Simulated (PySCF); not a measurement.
# How long does PBE0 take for C7H6ClF?

C7H6ClF (SMILES FCc1ccc(Cl)cc1) has 15 atoms, and is taken here as neutral and with spin multiplicity 1. An NMR calculation at the PBE0/pcSseg-1 level (190 basis functions) needed 14 s in PySCF, on 1 thread of an AMD EPYC 9B45 (Zen 5). Every run below took under a minute.

Neighbour distances: C–Cl 1.73 Å, C–F 1.37 Å, C–C 1.38 to 1.50 Å, C–H 1.08 to 1.10 Å. NMR calculations, computed with PySCF 2.14.0 (with in-house routines). Settings: density fitting.

| Method | Basis | Mean C shielding (ppm) | Mean H shielding (ppm) | HOMO–LUMO gap (eV) | Wall time | Hardware |
| --- | --- | --- | --- | --- | --- | --- |
| B97-D | pcSseg-0 (97 functions) | 61.9 | 26.58 | 4.68 | 22 s | 1 thread, Arm Neoverse N1 |
| PBE0 | pcSseg-1 (190 functions) | 58.0 | 24.68 | 6.42 | 14 s | 1 thread, AMD EPYC 9B45 (Zen 5) |

No ratio is drawn from the two times, since the runs differ in hardware and settings.

Times are wall-clock times, each measured once on a host shared with other jobs, which makes it rough. The results hold for the settings shown, and need not be converged.
